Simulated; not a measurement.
# The cost of calculations on Mg9

Mg9 has 9 atoms, and is taken here with a charge of +1 and with spin multiplicity 2. A run at the RPA@PBE/def2-TZVP level (288 basis functions) needed 37 s, on 4 threads of an Arm Neoverse V2, building on an earlier run.

Neighbour distances: Mg–Mg 2.99 to 3.43 Å. Single points, run with an electronic-structure code. Settings: unrestricted; no search from other starts. Each one ran with 4 threads of an Arm Neoverse V2.

| Method | Basis | Energy (hartree) | Correlation energy (hartree) | Wall time | Notes |
| --- | --- | --- | --- | --- | --- |
| LDA | def2-TZVP (288 functions) | −1792.10714 | – | 7.0 s | started from an earlier run |
| PBE | def2-TZVP (288 functions) | −1799.47918 | – | 16 s | started from an earlier run; also forces |
| r²SCAN | def2-TZVP (288 functions) | −1800.31556 | – | 1.8 min | started from an earlier run |
| HF | STO-3G (81 functions) | −1773.30237 | – | 1.3 s |  |
| BHLYP | def2-TZVP (288 functions) | −1800.50439 | – | 27 s | started from an earlier run |
| PBE0 | def2-TZVP (288 functions) | −1799.62762 | – | 30 s | started from an earlier run |
| r²SCAN0 | def2-TZVP (288 functions) | −1800.26231 | – | 2.9 min | started from an earlier run |
| MP2 | def2-TZVP (288 functions) | −1798.07473 | −1.80693 | 98 s | 9 frozen orbitals; started from an earlier run |
| RPA@PBE | def2-TZVP (288 functions) | −1798.99658 | −2.79088 | 37 s | 9 frozen orbitals; started from an earlier run |

No ratio to PBE/def2-TZVP is drawn for the higher levels, since the runs differ in settings. ⟨S²⟩ of the unrestricted determinant reaches 1.70, against 0.75 for a pure spin state.

The RPA@PBE/def2-TZVP run was launched with `dft run in.yaml --threads 4 --pin off --events-out ev --progress --plain --max-ram 4787MiB`.

Times are wall-clock times, each measured once on a host shared with other jobs, which makes it rough. The program was a development build of December 2026, and later builds may differ in speed. Results belong to these settings; their convergence is not shown here.
